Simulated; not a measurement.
# C5H14Si: results and run times by method

C5H14Si has 20 atoms, and is taken here with a charge of −1 and with spin multiplicity 2. A run at the PBE0-D4/def2-TZVPD level (354 basis functions) took 3.4 min, on 4 threads of an Intel Xeon at 2.5 GHz. Every run below took under five minutes.

Neighbour distances: Si–C 1.89 to 1.90 Å, C–C 1.53 to 1.54 Å, Si–H 1.51 Å, C–H 1.11 Å. Single points, computed with an electronic-structure code. Settings: def2-TZVPD (354 functions); unrestricted; no search from other starts. Hardware for each run: 4 threads of an Intel Xeon at 2.5 GHz.

| Method | Energy (hartree) | Wall time | Notes |
| --- | --- | --- | --- |
| LDA | −485.43257 | 14 s | started from an earlier run |
| PBE-D4 | −488.07968 | 33 s | started from an earlier run |
| PBE0-D4 | −488.14250 | 3.4 min |  |

No ratio to PBE-D4 is drawn for PBE0-D4, since the runs differ in settings. The highest filled level lies above zero in at least one run, where the extra charge is then held only by the finite basis.

The PBE0-D4 run was launched with `dft run in.yaml --threads 4 --pin off --events-out ev --progress --plain --max-ram 4787MiB`.

Times are wall-clock times, each measured once on a host shared with other jobs, which makes it rough. The times of the program are those of a development build of December 2026. The results hold for the settings shown, and need not be converged.
